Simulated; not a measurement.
# The cost of calculations on C3H5F3OSi

C3H5F3OSi (SMILES O=CCC[Si](F)(F)F) has 13 atoms, and is taken here as neutral and with spin multiplicity 1. A run at the CCSD(T)/def2-SVP level (141 basis functions) needed 46 s, on 4 threads of an Arm Neoverse V1. Every run below took under a minute.

Neighbour distances include: Si–F 1.60 to 1.62 Å, Si–C 1.86 Å, C–O 1.21 Å, C–C 1.50 to 1.53 Å. Single points, computed with an electronic-structure code. Hardware for each run: 4 threads of an Arm Neoverse V1.

| Method | Basis | Energy (hartree) | Correlation energy (hartree) | HOMO–LUMO gap (eV) | Dipole (D) | Wall time | Notes |
| --- | --- | --- | --- | --- | --- | --- | --- |
| PBE0 | def2-SVPD (216 functions) | −780.71411 | – | 6.92 | 5.40 | 7.2 s | also forces |
| MP2 | def2-TZVPP (329 functions) | −780.66130 | −1.58801 | – | – | 11 s | 12 frozen orbitals |
| CCSD(T) | def2-SVP (141 functions) | −779.65565 | −1.30595 | – | – | 46 s | 12 frozen orbitals |

No ratio to PBE0/def2-SVPD is drawn for MP2/def2-TZVPP or CCSD(T)/def2-SVP, since the runs differ in settings.

Another geometry was used too. Neighbour distances include: Si–F 1.59 to 1.60 Å, Si–C 1.89 Å, C–O 1.20 Å, C–C 1.49 to 1.53 Å. Single point, run with an electronic-structure code. Settings: def2-SVP (141 functions); no search from other starts. r²SCAN-D4 took 2.0 s on 4 threads of an Arm Neoverse V1. Result: energy −781.04192 hartree.

The CCSD(T)/def2-SVP run was launched with `dft run input.yaml --threads 4 --pin off --max-ram 7830MiB --events-out events.jsonl --progress --plain --runs-dir runs`.

Times are wall-clock times, each measured once on a shared host, where other jobs can slow it. The times of the program are those of a development build of December 2026. Unless noted, its times include a search for a lower state from other starts. The results hold for the settings shown, and need not be converged.
